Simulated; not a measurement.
# Timings for AlBH3I: PBE, CCSD(T) and more

AlBH3I has 6 atoms, and is taken here as neutral and with spin multiplicity 1. A run at the CCSD(T)/def2-TZVPP level (165 basis functions) took 44 s, on 2 threads of an Arm Neoverse V2. Every run below took under a minute.

Neighbour distances: Al–I 2.49 Å, Al–B 2.11 Å, Al–H 1.58 Å, B–H 1.20 Å. Single points, run with an electronic-structure code. Settings: def2-TZVPP (165 functions); core potential. Hardware for each run: 2 threads of an Arm Neoverse V2.
- PBE-D4: 1.8 s; energy −566.60975 hartree
- r²SCAN-D4: 3.9 s; energy −566.87707 hartree
- B3LYP-D4: 2.7 s; energy −566.94399 hartree
- PBE0-D4: 2.5 s; energy −566.67072 hartree, HOMO–LUMO gap 4.70 eV
- ωB97M-V: 9.0 s; energy −566.75209 hartree
- CCSD(T) (10 frozen orbitals): 44 s; energy −565.72926 hartree, correlation energy −0.68461 hartree

At the same numerical settings on the same kind of machine, r²SCAN-D4 took about 2.2 times as long as PBE-D4, ωB97M-V about 5.1 times and CCSD(T) about 25 times.

The CCSD(T) run was launched with `dft run in.yaml --threads 2 --pin off --events-out ev --progress --plain --max-ram 4352MiB`.

Each time is the wall time of a single run on a shared host, where other jobs can slow it. The program was a development build of December 2026, and later builds may differ in speed. Unless noted, its times include a search for a lower state from other starts. The results hold for the settings shown, and need not be converged.
